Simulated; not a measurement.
# Ga13P13H30 at 2 levels of theory: results, times and hardware

Ga13P13H30 has 56 atoms, and is taken here with a charge of +1 and with spin multiplicity 2. A run at the PBE0-D4/def2-TZVP level (1285 basis functions) took 73 s, on one NVIDIA H100 GPU and 11 threads of an AMD EPYC 7R13 (Zen 3).

Neighbour distances: Ga–P 2.33 to 2.43 Å, Ga–H 1.57 to 1.58 Å, P–H 1.43 Å. Single points, computed with an electronic-structure code. Settings: def2-TZVP (1285 functions); unrestricted; no search from other starts; density fitting. Each run used one NVIDIA H100 GPU and 11 threads of an AMD EPYC 7R13 (Zen 3).

| Method | Energy (hartree) | Wall time | Notes |
| --- | --- | --- | --- |
| PBE-D4 | −29473.62729 | 25 s | started from an earlier run |
| PBE0-D4 | −29474.54029 | 73 s |  |

No ratio is drawn from the two times, since the runs differ in settings.

The PBE0-D4 run was launched with `dft run in.yaml --threads 11 --pin off --events-out ev --progress --plain --max-ram 174080MiB --backend cuda --devices 0, --max-vram 75GiB`.

Times are wall-clock times, each measured once on a host shared with other jobs, which makes it rough. The program was a development build of December 2026, and later builds may differ in speed. Results belong to these settings; their convergence is not shown here.
